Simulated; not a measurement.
# The cost of calculations on BSiH4SO

BSiH4SO has 8 atoms, and is taken here with a charge of +1 and with spin multiplicity 1. A run at the CCSD(T)/def2-TZVPP level (202 basis functions) finished in 53 s, on 2 threads of an Arm Neoverse V2.

Neighbour distances include: Si–S 2.04 Å, B–Si 2.06 Å, B–O 1.32 Å, S–H 1.35 Å. Single points, run with an electronic-structure code. Settings: def2-TZVPP (202 functions). Each run used 2 threads of an Arm Neoverse V2.

| Method | Energy (hartree) | Correlation energy (hartree) | HOMO–LUMO gap (eV) | Wall time | Notes |
| --- | --- | --- | --- | --- | --- |
| PBE-D4 | −789.56026 | – | – | 1.8 s |  |
| r²SCAN-D4 | −789.88823 | – | – | 4.0 s |  |
| B3LYP-D4 | −790.05237 | – | – | 2.4 s |  |
| PBE0-D4 | −789.62320 | – | 5.22 | 2.6 s |  |
| ωB97M-V | −789.91591 | – | – | 8.5 s |  |
| CCSD(T) | −788.87909 | −0.67606 | – | 53 s | 12 frozen orbitals |

With matching settings and hardware, r²SCAN-D4 took about 2.3 times as long as PBE-D4, ωB97M-V about 4.9 times and CCSD(T) about 30 times.

The CCSD(T) run was launched with `dft run in.yaml --threads 2 --pin off --events-out ev --progress --plain --max-ram 4352MiB`.

Times are wall-clock times, each measured once on a host shared with other jobs, which makes it rough. The program was a development build of December 2026, and later builds may differ in speed. Unless noted, its times include a search for a lower state from other starts. The results hold for the settings shown, and need not be converged.
